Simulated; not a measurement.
B9N9: results and run times by method

The system is a slab of composition B9N9. A run at the HSE06 level (18 atoms, 8×6×1 k mesh) needed 2.1 min, on 4 threads of an Arm Neoverse V1. Every run below took under five minutes.

Cell: 18 atoms, edges of 2.563, 3.624 and 24.250 Å, angles of 90°. Single points with fields on a grid, run with an electronic-structure code. Settings: plane waves to 420 eV with PAW (an earlier set); no spin polarisation. Each run used 4 threads of an Arm Neoverse V1.

Method  k mesh   Gap (eV)  Largest force (eV/Å)  Wall time  Notes
PBE     16×12×1  2.48      0.009                 41 s       also forces
HSE06   8×6×1    3.87      –                     2.1 min

No ratio is drawn from the two times, since the runs differ in settings.

Another structure of this composition, at the start: 18 atoms, edges of 2.550, 3.606 and 24.199 Å, angles of 90°. Relaxation of the atoms, computed with an electronic-structure code. Further output: fields on a grid. Settings: plane waves to 500 eV with PAW (an earlier set); a 12×10×1 k mesh; no spin polarisation. r²SCAN+rVV10 took 2.1 min on 4 threads of an Intel Xeon Platinum 8259CL (Cascade Lake). Result: gap 3.05 eV.

The HSE06 run was launched with:
    dft run input.yaml --threads 4 --pin off --max-ram 12288MiB --backend cpu --events-out ev --progress --plain --runs-dir out

Each time is the wall time of a single run on a host shared with other jobs, which makes it rough. The program was a development build of December 2026, and later builds may differ in speed. Gaps lie between the cell's highest filled and lowest empty level on the k mesh. Results belong to these settings; their convergence is not shown here.
